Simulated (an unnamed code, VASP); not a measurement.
Timings for CsV3O8: PBE and r²SCAN

The system is a periodic cell of composition CsV3O8. A run at the r²SCAN level (24 atoms, 6×3×4 k mesh) took 15 min in VASP, with 4 MPI ranks on an Intel Xeon 6975P-C (Granite Rapids).

Starting cell: 24 atoms, space group P2_1/m, edges of 5.122, 8.708 and 8.505 Å, angles of 90°, 97.4° and 90°, 15.67 Å³ per atom. Relaxation of cell and atoms, run with the unnamed code. Settings: plane waves to 420 eV with PAW; a 6×4×4 k mesh; no spin polarisation. PBE result: relaxed volume 15.75 Å³/atom, gap 1.99 eV.

Another cell: 24 atoms, space group P2_1/m, edges of 5.035, 8.516 and 8.295 Å, angles of 90°, 96.3° and 90°, 14.73 Å³ per atom. Single point with forces and stress, run with VASP 6.6.1. Settings: plane waves to 520 eV with PAW (Cs_sv, O, V_sv); a 6×3×4 k mesh; no spin polarisation. r²SCAN took 15 min with 4 MPI ranks on an Intel Xeon 6975P-C (Granite Rapids). Result: gap 2.30 eV, pressure 1.3 GPa, largest force 0.753 eV/Å.

The forces show that the atoms are well away from equilibrium. The time of r²SCAN includes a first step with PBE, which took 5.3 min. A busy host probably lengthened the run of r²SCAN.

Each step of the r²SCAN run was launched with:
    mpirun -np 4 vasp_std > vasp.out

Each time is the wall time of a single run on a shared host, where other jobs can slow it. The unnamed code was a development build of December 2026. Gaps are read on the k mesh, which can miss the band edges. Results belong to these settings; their convergence is not shown here.
